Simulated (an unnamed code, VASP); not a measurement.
# CuZn: PBE and r²SCAN

The system is a crystal of composition CuZn. A relaxation of cell and atoms at the r²SCAN level (4 atoms, 14×14×14 k mesh) took 5.8 min in the unnamed code, on 1 thread of an Intel Xeon 6975P-C (Granite Rapids).

Starting cell: 4 atoms, space group I4_1/amd, edges of 4.111 Å, angles of 99.5°, 114.7° and 114.7°, 13.08 Å³ per atom. Relaxation of cell and atoms, computed with the unnamed code. Further output: fields on a grid. Settings: plane waves to 500 eV with PAW; a 14×14×14 k mesh; no spin polarisation. r²SCAN took 5.8 min on 1 thread of an Intel Xeon 6975P-C (Granite Rapids). Result: relaxed volume 12.47 Å³/atom, no gap.

Another cell: 4 atoms, space group I4_1/amd, edges of 4.698 Å, angles of 66.5°, 134.4° and 134.4°, 13.05 Å³ per atom. Single point with forces and stress, computed with VASP 6.6.1. Settings: plane waves to 520 eV with PAW (Cu, Zn); a 14×14×14 k mesh; no spin polarisation; PBE. Result: no gap, pressure 0.3 GPa.

The r²SCAN run was launched with `dft run input.yaml --threads 1 --pin off --max-ram 2560MiB --backend cpu --events-out ev --progress --plain --runs-dir out`.

Each time is the wall time of a single run on a host shared with other jobs, which makes it rough. The unnamed code was a development build of December 2026, and later builds may differ in speed. The results hold for the settings shown, and need not be converged.
